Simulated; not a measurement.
# C5H7NO3 at 3 levels of theory: results, times and hardware

C5H7NO3 (SMILES COc1coc(OC)n1) has 16 atoms, and is taken here as neutral and with spin multiplicity 1. A run at the CCSD(T)/def2-SVP level (161 basis functions) needed 3.6 min, on 2 threads of an Intel Xeon at 2.5 GHz (Skylake/Cascade Lake). Every run below took under five minutes.

Neighbour distances: C–O 1.33 to 1.43 Å, C–N 1.31 to 1.39 Å, C–C 1.38 Å, C–H 1.09 to 1.11 Å. Single points, run with an electronic-structure code. Hardware for each run: 2 threads of an Intel Xeon at 2.5 GHz (Skylake/Cascade Lake).
- MP2 (def2-TZVPP, 377 functions; 9 frozen orbitals): 52 s; energy −474.29537 hartree, correlation energy −1.70245 hartree
- CCSD(T) (def2-SVP, 161 functions; 9 frozen orbitals): 3.6 min; energy −473.51087 hartree, correlation energy −1.46824 hartree

No cost ratio is given, since the runs differ in settings.

Another geometry was used too. Neighbour distances: C–O 1.32 to 1.42 Å, C–N 1.29 to 1.37 Å, C–C 1.36 Å, C–H 1.07 to 1.09 Å. Single point, run with an electronic-structure code. Settings: def2-SVP (161 functions); no search from other starts. r²SCAN-D4 took 7.2 s on 2 threads of an Intel Xeon at 2.5 GHz (Skylake/Cascade Lake). Result: energy −474.51865 hartree, HOMO–LUMO gap 4.85 eV.

The CCSD(T)/def2-SVP run was launched with `dft run input.yaml --threads 2 --pin off --max-ram 5220MiB --events-out events.jsonl --progress --plain --runs-dir runs`.

Times are wall-clock times, each measured once on a host shared with other jobs, which makes it rough. The times of the program are those of a development build of December 2026. Unless noted, its times include a search for a lower state from other starts. Results belong to these settings; their convergence is not shown here.
